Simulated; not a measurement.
The cost of calculations on MgHg3Se4

The system is a crystal of composition MgHg3Se4. A run at the r²SCAN level (8 atoms, 4×4×4 k mesh) needed 22 s, on 2 threads of an Arm Neoverse V1. Every run below took under a minute.

Cell: 8 atoms, space group P-43m, edges of 6.123 Å, angles of 90°, 28.70 Å³ per atom. Single points with forces, stress and bands on a path, computed with an electronic-structure code. Settings: a 4×4×4 k mesh; no spin polarisation. Hardware for each run: 2 threads of an Arm Neoverse V1.

Method  Basis        Gap (eV)  Pressure (GPa)  Largest force (eV/Å)  Wall time
PBE     PAW, 420 eV  none      1.6             0.027                 11 s
r²SCAN  PAW, 500 eV  0.29      0.0             0.003                 22 s

No ratio is drawn from the two times, since the runs differ in settings.

The r²SCAN run was launched with:
    dft run input.yaml --threads 2 --pin off --max-ram 3686MiB --backend cpu --events-out ev --progress --plain --runs-dir out

Each time is the wall time of a single run on a shared host, where other jobs can slow it. The program was a development build of December 2026, and later builds may differ in speed. Gaps are read on the k mesh, which can miss the band edges. The results hold for the settings shown, and need not be converged.
